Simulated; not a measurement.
# SiNH5SO2: results and run times by method

SiNH5SO2 (SMILES N[Si](O)(O)S) has 10 atoms, and is taken here as neutral and with spin multiplicity 1. A run at the CCSD(T)/def2-TZVPP level (247 basis functions) finished in 2.8 min, on 4 threads of an Arm Neoverse V1.

Neighbour distances include: Si–S 2.14 Å, Si–O 1.64 Å, Si–N 1.70 Å, S–H 1.34 Å. Single points, computed with an electronic-structure code. Hardware for each run: 4 threads of an Arm Neoverse V1.

| Method | Basis | Energy (hartree) | Correlation energy (hartree) | HOMO–LUMO gap (eV) | Dipole (D) | Wall time | Notes |
| --- | --- | --- | --- | --- | --- | --- | --- |
| LDA | def2-TZVPP (247 functions) | −892.13304 | – | 5.45 | – | 1.5 s |  |
| BLYP-D4 | def2-TZVPP (247 functions) | −896.16151 | – | 5.29 | – | 2.4 s |  |
| B97M-V | def2-TZVPP (247 functions) | −895.96603 | – | 6.06 | – | 9.5 s |  |
| r²SCAN-D4 | def2-TZVPP (247 functions) | −896.04505 | – | 6.34 | 1.91 | 6.0 s | also forces |
| BHLYP-D4 | def2-TZVPP (247 functions) | −896.10203 | – | 9.46 | – | 3.7 s |  |
| HSE06-D4 | def2-TZVPP (247 functions) | −895.69485 | – | 6.88 | – | 4.0 s |  |
| PBE0-D4 | def2-TZVPP (247 functions) | −895.71869 | – | 7.65 | – | 3.4 s |  |
| PBE-QIDH | def2-TZVPP (247 functions) | −895.52044 | – | – | – | 6.5 s | 13 frozen orbitals |
| MP2 | def2-QZVPP (461 functions) | −894.96328 | −1.07118 | – | – | 22 s | 13 frozen orbitals |
| RPA@PBE | def2-TZVPP (247 functions) | −895.36179 | −1.56186 | – | – | 6.0 s | 13 frozen orbitals |
| CCSD(T) | def2-TZVPP (247 functions) | −894.92220 | −1.06119 | – | – | 2.8 min | 13 frozen orbitals |

With matching settings and hardware, PBE-QIDH/def2-TZVPP took about 4.5 times as long as LDA/def2-TZVPP, RPA@PBE/def2-TZVPP about 4.1 times and CCSD(T)/def2-TZVPP about 120 times. No ratio to LDA/def2-TZVPP is drawn for r²SCAN-D4/def2-TZVPP or MP2/def2-QZVPP, since the runs differ in settings.

The CCSD(T)/def2-TZVPP run was launched with `dft run in.yaml --threads 4 --pin off --events-out ev --progress --plain --max-ram 10444MiB`.

Times are wall-clock times, each measured once on a shared host, where other jobs can slow it. The times of the program are those of a development build of December 2026. Unless noted, its times include a search for a lower state from other starts. The results hold for the settings shown, and need not be converged.
